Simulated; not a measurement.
# The cost of calculations on Ga48N48H

The system is a supercell of composition Ga48N48H with a charge of −1 per cell. A run at the HSE06 level (97 atoms, 1×1×1 shifted k mesh) needed 26 s, on one NVIDIA H100 GPU and 4 threads of an AMD EPYC 7R13 (Zen 3), building on an earlier run. Every run below took under five minutes.

Cell: 97 atoms, edges of 11.150, 11.150 and 10.487 Å, angles of 90°, 90° and 120°, 11.64 Å³ per atom. Single points with forces, run with an electronic-structure code. Settings: no spin polarisation. Each one ran with one NVIDIA H100 GPU and 4 threads of an AMD EPYC 7R13 (Zen 3).

| Method | Basis | k mesh | Gap (eV) | Largest force (eV/Å) | Wall time | Notes |
| --- | --- | --- | --- | --- | --- | --- |
| PBE | PAW (an earlier set), 420 eV | 2×2×2 shifted | 0.73 | 0.256 | 11 s | started from an earlier run; also populations and analysis of states |
| r²SCAN | PAW (an earlier set), 500 eV | 1×1×1 shifted | 1.20 | 0.383 | 3.0 s |  |
| HSE06 | PAW (an earlier set), 420 eV | 1×1×1 shifted | 1.71 | 0.516 | 26 s | started from an earlier run; also populations and analysis of states |

No ratio to PBE is drawn for r²SCAN or HSE06, since the runs differ in settings.

Another structure of this composition, at the start: 97 atoms, edges of 9.548, 11.025 and 10.371 Å, angles of 90°, 11.26 Å³ per atom. Relaxation of the atoms, computed with an electronic-structure code. Further output: populations and analysis of states. Settings: plane waves to 420 eV with PAW; a 1×1×1 shifted k mesh; no spin polarisation; symmetry off. HSE06 took 71 s on one NVIDIA GB300 GPU and 8 threads of an Arm Neoverse V2. Result: gap 3.15 eV.

The HSE06 (relaxation) run was launched with `dft run in.yaml --threads 8 --pin off --max-ram 118750MiB --runs-dir r --events-out ev --progress --plain --backend cuda --devices 0,`.

Each time is the wall time of a single run on a host shared with other jobs, which makes it rough. Other jobs may have used the GPU too. The program was a development build of December 2026, and later builds may differ in speed. Gaps lie between the cell's highest filled and lowest empty level on the k mesh. The results hold for the settings shown, and need not be converged.
